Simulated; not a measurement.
# Timings for AgTlBr3: PBE and r²SCAN

The system is a crystal of composition AgTlBr3. A run at the r²SCAN level (10 atoms, 6×6×8 k mesh) took 2.7 min, on 4 threads of an Arm Neoverse V2.

Cell: 10 atoms, space group P4/mbm, edges of 7.523, 7.523 and 5.491 Å, angles of 90°, 31.07 Å³ per atom. Single points with forces and stress, run with an electronic-structure code. Settings: no spin polarisation. Hardware for each run: 4 threads of an Arm Neoverse V2.

| Method | Basis | k mesh | Gap (eV) | Pressure (GPa) | Largest force (eV/Å) | Wall time | Notes |
| --- | --- | --- | --- | --- | --- | --- | --- |
| PBE | PAW, 420 eV | 2×2×4 | none | 0.1 | 0.063 | 3.4 s |  |
| r²SCAN | PAW, 500 eV | 6×6×8 | none | −1.1 | 0.033 | 2.7 min | also bands on a path, DOS, Bader charges, populations and fields on a grid |

No cost ratio is given, since the runs differ in settings.

The r²SCAN run was launched with `dft run input.yaml --threads 4 --pin off --max-ram 8192MiB --backend cpu --events-out ev --progress --plain --runs-dir out`.

Each time is the wall time of a single run on a host shared with other jobs, which makes it rough. The program was a development build of December 2026, and later builds may differ in speed. Results belong to these settings; their convergence is not shown here.
